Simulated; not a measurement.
# What PBEsol and r²SCAN cost for SrLa2S4

The system is a crystal of composition SrLa2S4. A relaxation of cell and atoms at the r²SCAN+rVV10 level (7 atoms, 6×6×6 k mesh) took 90 s, on 4 threads of an Arm Neoverse V1. Every run below took under five minutes.

Starting cell: 7 atoms, space group I422, edges of 6.092 Å, angles of 109.8°, 109.8° and 108.8°, 24.87 Å³ per atom. Relaxation of cell and atoms, run with an electronic-structure code. Settings: plane waves to 500 eV with PAW; a 6×6×6 k mesh; no spin polarisation. r²SCAN+rVV10 took 90 s on 4 threads of an Arm Neoverse V1. Result: relaxed volume 25.86 Å³/atom, gap 0.75 eV.

Starting cell: 7 atoms, space group P1, edges of 6.136, 6.028 and 5.983 Å, angles of 108.4°, 111° and 108.9°, 24.34 Å³ per atom. Relaxation of cell and atoms, computed with an electronic-structure code. Settings: plane waves to 420 eV with PAW; a 4×4×4 k mesh; no spin polarisation. PBEsol took 1.8 min on 4 threads of an Arm Neoverse V1. Result: relaxed volume 28.67 Å³/atom, gap 0.85 eV.

The r²SCAN+rVV10 run was launched with `dft run input.yaml --threads 4 --pin off --max-ram 4608MiB --backend cpu --events-out ev --progress --plain --runs-dir out`.

Times are wall-clock times, each measured once on a host shared with other jobs, which makes it rough. The times of the program are those of a development build of December 2026. Gaps are read on the k mesh, which can miss the band edges. Results belong to these settings; their convergence is not shown here.
